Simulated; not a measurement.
# C4H5NOS at 2 levels of theory: results, times and hardware

C4H5NOS (SMILES CSc1ccno1) has 12 atoms, and is taken here as neutral and with spin multiplicity 1. A run at the r²SCAN-D4/def2-SVP level (127 basis functions) took 2.4 s, on 2 threads of an Intel Xeon at 2.7 GHz. Every run below took under ten seconds.

Neighbour distances include: C–S 1.73 to 1.82 Å, N–O 1.36 Å, C–O 1.34 Å, C–N 1.30 Å. Single points, computed with an electronic-structure code. Hardware for each run: 2 threads of an Intel Xeon at 2.7 GHz.

| Method | Basis | Energy (hartree) | Wall time | Notes |
| --- | --- | --- | --- | --- |
| r²SCAN-D4 | def2-SVP (127 functions) | −683.02045 | 2.4 s | no search from other starts |
| HF | STO-3G (44 functions) | −673.25866 | 0.41 s |  |

No ratio is drawn from the two times, since the runs differ in settings.

The r²SCAN-D4/def2-SVP run was launched with `dft run input.yaml --threads 2 --pin off --max-ram 4350MiB --events-out events.jsonl --progress --plain --runs-dir runs`.

Times are wall-clock times, each measured once on a host shared with other jobs, which makes it rough. The program was a development build of December 2026, and later builds may differ in speed. Unless noted, its times include a search for a lower state from other starts. The results hold for the settings shown, and need not be converged.
